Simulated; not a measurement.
# Timings for C5H5ClF6OsP2: PBE, PBE0 and more

C5H5ClF6OsP2 has 20 atoms, and is taken here with a charge of +1 and with spin multiplicity 2. A run at the PBE0-D4/def2-SVP level (265 basis functions) took 40 s, on 6 threads of an Intel Xeon at 2.5 GHz. Every run below took under a minute.

Neighbour distances include: Os–Cl 2.42 Å, Os–P 2.20 Å, Os–C 2.21 to 2.29 Å, P–F 1.60 to 1.61 Å. Single points, run with an electronic-structure code. Settings: def2-SVP (265 functions); unrestricted; no search from other starts; core potential. Hardware for each run: 6 threads of an Intel Xeon at 2.5 GHz.

| Method | Energy (hartree) | Wall time | Notes |
| --- | --- | --- | --- |
| PBE-D4 | −2024.03211 | 17 s | started from an earlier run |
| r²SCAN-D4 | −2024.86735 | 38 s | started from an earlier run |
| PBE0-D4 | −2024.05562 | 40 s |  |

No ratio to PBE-D4 is drawn for r²SCAN-D4 or PBE0-D4, because of different settings or a start from an earlier run.

The PBE0-D4 run was launched with `dft run in.yaml --threads 6 --pin off --events-out ev --progress --plain --max-ram 7833MiB`.

Each time is the wall time of a single run on a host shared with other jobs, which makes it rough. The program was a development build of December 2026, and later builds may differ in speed. Results belong to these settings; their convergence is not shown here.
